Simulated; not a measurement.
# C2H6F3HfN at 2 levels of theory: results, times and hardware

C2H6F3HfN has 13 atoms, and is taken here as neutral and with spin multiplicity 3, which need not be its ground state. A run at the PBE-QIDH/def2-SVPD level (212 basis functions) needed 44 s, on 2 threads of an AMD EPYC 7R13 (Zen 3). Every run below took under a minute.

Neighbour distances include: Hf–F 1.91 to 1.92 Å, Hf–N 2.01 Å, Hf–C 3.05 to 3.06 Å, C–N 1.45 Å. Single points, computed with an electronic-structure code. Settings: core potential. Each run used 2 threads of an AMD EPYC 7R13 (Zen 3).
- r²SCANh-D3(BJ)-ATM (def2-mTZVP, 168 functions; restricted open-shell): 51 s; energy −482.16017 hartree
- PBE-QIDH (def2-SVPD, 212 functions; 6 frozen orbitals; unrestricted): 44 s; energy −481.20725 hartree

No ratio is drawn from the two times, since the runs differ in settings.

The PBE-QIDH/def2-SVPD run was launched with `dft run in.yaml --threads 2 --pin off --events-out ev --progress --plain --max-ram 22528MiB --backend cpu`.

Times are wall-clock times, each measured once on a shared host, where other jobs can slow it. The program was a development build of December 2026, and later builds may differ in speed. Unless noted, its times include a search for a lower state from other starts. Results belong to these settings; their convergence is not shown here.
